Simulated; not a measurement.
# C2H5NSi at 6 levels of theory: results, times and hardware

C2H5NSi has 9 atoms, and is taken here as neutral and with spin multiplicity 1. A run at the CCSD(T)/def2-TZVPP level (205 basis functions) finished in 77 s, on 2 threads of an Arm Neoverse V2. Every run below took under five minutes.

Neighbour distances include: Si–C 2.05 Å, C–N 1.21 Å, C–C 1.37 Å, Si–H 1.52 Å. Single points, computed with an electronic-structure code. Settings: def2-TZVPP (205 functions). Each one ran with 2 threads of an Arm Neoverse V2.
- PBE-D4: 2.5 s; energy −423.11646 hartree
- r²SCAN-D4: 5.0 s; energy −423.32011 hartree
- B3LYP-D4: 2.8 s; energy −423.45923 hartree
- PBE0-D4: 3.4 s; energy −423.14336 hartree, HOMO–LUMO gap 4.66 eV
- ωB97M-V: 10 s; energy −423.33759 hartree
- CCSD(T) (8 frozen orbitals): 77 s; energy −422.68728 hartree, correlation energy −0.72175 hartree

On like hardware and at like settings, r²SCAN-D4 took about 2.0 times as long as PBE-D4, ωB97M-V about 4.0 times and CCSD(T) about 30 times.

The CCSD(T) run was launched with `dft run in.yaml --threads 2 --pin off --events-out ev --progress --plain --max-ram 4352MiB`.

Times are wall-clock times, each measured once on a shared host, where other jobs can slow it. The program was a development build of December 2026, and later builds may differ in speed. Unless noted, its times include a search for a lower state from other starts. Results belong to these settings; their convergence is not shown here.
